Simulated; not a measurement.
# What PBE and PBE0 cost for C6H18GeOSi

C6H18GeOSi has 27 atoms, and is taken here as neutral and with spin multiplicity 3, which need not be its ground state. A run at the PBE0-D4/def2-TZVP level (410 basis functions) needed 78 s, on 4 threads of an Arm Neoverse V1. Every run below took under five minutes.

Neighbour distances include: Ge–O 1.78 Å, Ge–C 1.94 to 1.95 Å, Si–O 1.66 Å, Si–C 1.87 to 1.88 Å. Single points, run with an electronic-structure code. Settings: def2-TZVP (410 functions); unrestricted; no search from other starts. Each run used 4 threads of an Arm Neoverse V1.
- PBE-D4 (started from an earlier run): 52 s; energy −2680.36210 hartree
- r²SCAN-D4 (started from an earlier run): 1.8 min; energy −2681.00853 hartree
- PBE0-D4: 78 s; energy −2680.46919 hartree

No ratio to PBE-D4 is drawn for r²SCAN-D4 or PBE0-D4, because of different settings or a start from an earlier run.

The PBE0-D4 run was launched with `dft run in.yaml --threads 4 --pin off --events-out ev --progress --plain --max-ram 6963MiB`.

Each time is the wall time of a single run on a host shared with other jobs, which makes it rough. The program was a development build of December 2026, and later builds may differ in speed. The results hold for the settings shown, and need not be converged.
